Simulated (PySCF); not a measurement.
# What KT3 and PBE0 cost for N2HO

N2HO (SMILES N#[N+]O) has 4 atoms, and is taken here with a charge of +1 and with spin multiplicity 1. An NMR calculation at the PBE0/pcSseg-2 level (122 basis functions) needed 4.5 s in PySCF, on 1 thread of an Arm Neoverse V1. Every run below took under ten seconds.

Neighbour distances: N–O 1.25 Å, N–N 1.10 Å, O–H 0.99 Å. NMR calculations, run with PySCF 2.14.0 (with in-house routines). Settings: pcSseg-2 (122 functions); density fitting. Each run used 1 thread of an Arm Neoverse V1.
- KT3: 4.2 s; mean H shielding 22.00 ppm, HOMO–LUMO gap 7.08 eV
- B97-2: 2.8 s; mean H shielding 21.99 ppm, HOMO–LUMO gap 9.37 eV
- PBE0 (also field gradients and fields on a grid): 4.5 s; mean H shielding 21.93 ppm, HOMO–LUMO gap 9.79 eV
- ωB97X-D: 3.5 s; mean H shielding 22.02 ppm, HOMO–LUMO gap 13.61 eV

With matching settings and hardware, ωB97X-D took about 0.85 times as long as KT3. A ratio under one can come from fewer iterations or a quieter host. No ratio to KT3 is drawn for B97-2 or PBE0, because of different settings or a very short run.

Times are wall-clock times, each measured once on a host shared with other jobs, which makes it rough. The results hold for the settings shown, and need not be converged.
